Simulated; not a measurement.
# The cost of calculations on PoSe3

The system is a crystal of composition PoSe3. A run at the HSE06 level (4 atoms, 4×4×4 k mesh) needed 2.6 min, on 2 threads of an Arm Neoverse V2. Every run below took under five minutes.

Cell: 4 atoms, space group Pm-3m, edges of 5.607 Å, angles of 90°, 44.07 Å³ per atom. Single points with forces and stress, run with an electronic-structure code. Settings: plane waves to 600 eV with PAW; no spin polarisation. Each run used 2 threads of an Arm Neoverse V2.

| Method | k mesh | Gap (eV) | Pressure (GPa) | Wall time | Notes |
| --- | --- | --- | --- | --- | --- |
| PBE | 6×6×6 | none | 0.0 | 6.1 s |  |
| r²SCAN | 6×6×6 | none | −1.1 | 16 s | also populations and fields on a grid |
| HSE06 | 4×4×4 | none | −1.5 | 2.6 min | also populations and fields on a grid |

No ratio to PBE is drawn for r²SCAN or HSE06, since the runs differ in settings.

The HSE06 run was launched with `dft run input.yaml --threads 2 --pin off --max-ram 3072MiB --backend cpu --events-out ev --progress --plain --runs-dir out`.

Times are wall-clock times, each measured once on a shared host, where other jobs can slow it. The times of the program are those of a development build of December 2026. Results belong to these settings; their convergence is not shown here.
